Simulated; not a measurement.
# How long does CCSD(T) take for CH3FSn?

CH3FSn has 6 atoms, and is taken here with a charge of +1 and with spin multiplicity 2. A run at the CCSD(T)/def2-SVPD level (99 basis functions) needed 2.2 min, on 1 thread of an Arm Neoverse V2. Every run below took under five minutes.

Neighbour distances: Sn–F 1.95 Å, Sn–C 2.18 Å, C–H 1.09 Å. Single points, run with an electronic-structure code. Settings: def2-SVPD (99 functions); unrestricted; core potential. Hardware for each run: 1 thread of an Arm Neoverse V2.

| Method | Energy (hartree) | Correlation energy (hartree) | Wall time | Notes |
| --- | --- | --- | --- | --- |
| PBE | −353.50744 | – | 9.6 s |  |
| revPBE | −353.66689 | – | 9.9 s |  |
| r²SCAN | −353.66729 | – | 20 s |  |
| HF | −352.03098 | – | 6.0 s |  |
| B3LYP | −353.73149 | – | 13 s |  |
| BHLYP | −353.52025 | – | 14 s |  |
| PBE0 | −353.51485 | – | 14 s |  |
| MP2 | −352.45645 | −0.42547 | 5.7 s | 6 frozen orbitals |
| CCSD(T) | −352.49792 | −0.46694 | 2.2 min | 6 frozen orbitals |

No ratio to PBE is drawn for the higher levels, because of different settings or searches for a lower state. MP2 gives 91 % of the correlation energy of CCSD(T).

The CCSD(T) run was launched with `dft run run.yaml --threads 1 --pin off --max-ram 2610MiB --events-out events.jsonl --progress --plain --runs-dir runs`.

Each time is the wall time of a single run on a host shared with other jobs, which makes it rough. The program was a development build of December 2026, and later builds may differ in speed. Unless noted, its times include a search for a lower state from other starts. The results hold for the settings shown, and need not be converged.
